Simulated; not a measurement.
# How long does HSE06 take for BeMo16S36?

The system is a supercell of composition BeMo16S36 with a charge of −4 per cell. A run at the HSE06 level (53 atoms, 1×1×1 shifted k mesh) finished in 24 s, on one NVIDIA H100 GPU and 2 threads of an AMD EPYC 7R13 (Zen 3). Every run below took under a minute.

Cell: 53 atoms, edges of 9.367, 9.367 and 12.083 Å, angles of 90°, 90° and 120°, 17.32 Å³ per atom. Single points with forces, computed with an electronic-structure code. Settings: a 1×1×1 shifted k mesh; no spin polarisation. Hardware for each run: one NVIDIA H100 GPU and 2 threads of an AMD EPYC 7R13 (Zen 3).

| Method | Basis | Gap (eV) | Largest force (eV/Å) | Wall time |
| --- | --- | --- | --- | --- |
| LDA | PAW (an earlier set), 420 eV | 0.44 | 0.416 | 10 s |
| PBEsol | PAW (an earlier set), 420 eV | 0.45 | 0.242 | 9.0 s |
| r²SCAN | PAW (an earlier set), 500 eV | 0.53 | 0.260 | 4.8 s |
| HSE06 | PAW (an earlier set), 420 eV | – | 0.599 | 24 s |

No ratio to LDA is drawn for r²SCAN or HSE06, because of different settings or a GPU on a shared host. At one k point in this cell, the results of HSE06 may be off.

Each time is the wall time of a single run on a host shared with other jobs, which makes it rough. Other jobs may have used the GPU too. The times of the program are those of a development build of December 2026. Gaps lie between the cell's highest filled and lowest empty level on the k mesh. The 1×1×1 mesh is coarse, and a denser one would cost more. The results hold for the settings shown, and need not be converged.
